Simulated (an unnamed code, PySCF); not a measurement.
# How long does PBE0 take for C2H9FSi4?

C2H9FSi4 (SMILES C#C[SiH](F)[SiH2][SiH2][SiH3]) has 16 atoms, and is taken here as neutral and with spin multiplicity 1. An NMR calculation at the PBE0/pcSseg-1 level (192 basis functions) took 15 s in PySCF, on 1 thread of an AMD EPYC 9R45 (Zen 5).

Neighbour distances include: Si–Si 2.31 to 2.33 Å, Si–F 1.63 Å, Si–C 1.85 Å, C–C 1.20 Å. Single points, computed with the unnamed code. Each run used 2 threads of an Intel Xeon at 2.7 GHz.

| Method | Basis | Energy (hartree) | Notes |
| --- | --- | --- | --- |
| r²SCAN-D4 | def2-SVP (159 functions) | −1338.72284 | no search from other starts |
| HF | STO-3G (60 functions) | −1320.49180 |  |

Neighbour distances include: Si–Si 2.31 to 2.33 Å, Si–F 1.63 Å, Si–C 1.85 Å, C–C 1.20 Å. NMR calculation with field gradients, run with PySCF 2.14.0 (with in-house routines). Settings: pcSseg-1 (192 functions); density fitting. PBE0 took 15 s on 1 thread of an AMD EPYC 9R45 (Zen 5). Result: mean C shielding 87.9 ppm, mean H shielding 28.02 ppm, HOMO–LUMO gap 6.97 eV.

The r²SCAN-D4/def2-SVP run was launched with `dft run input.yaml --threads 2 --pin off --max-ram 5220MiB --events-out events.jsonl --progress --plain --runs-dir runs`.

Times are wall-clock times, each measured once on a host shared with other jobs, which makes it rough. The results hold for the settings shown, and need not be converged.
